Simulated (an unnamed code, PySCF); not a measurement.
# How long does PBE0 take for C3H4AlFO?

C3H4AlFO (SMILES [F][Al]1[CH]=CO[CH2]1) has 10 atoms, and is taken here as neutral and with spin multiplicity 1. An NMR calculation at the PBE0/pcSseg-1 level (129 basis functions) took 20 s in PySCF, on 1 thread of an Arm Neoverse V1.

Neighbour distances include: Al–F 1.65 Å, Al–C 1.93 to 2.02 Å, C–O 1.34 to 1.44 Å, C–C 1.34 Å. NMR calculation with field gradients, computed with PySCF 2.14.0 (with in-house routines). Settings: pcSseg-1 (129 functions); density fitting. PBE0 took 20 s on 1 thread of an Arm Neoverse V1. Result: mean C shielding 77.5 ppm, mean H shielding 26.65 ppm, HOMO–LUMO gap 6.19 eV.

Neighbour distances at the start include: Al–F 1.75 Å, Al–C 1.92 to 1.99 Å, C–O 1.38 to 1.45 Å, C–C 1.39 Å. Geometry optimisation, run with the unnamed code. Settings: 6-31G* (102 functions); PBE-D4. Result: energy −533.78900 hartree, dipole 0.90 D.

Times are wall-clock times, each measured once on a host shared with other jobs, which makes it rough. The unnamed code was a development build of December 2026. Results belong to these settings; their convergence is not shown here.
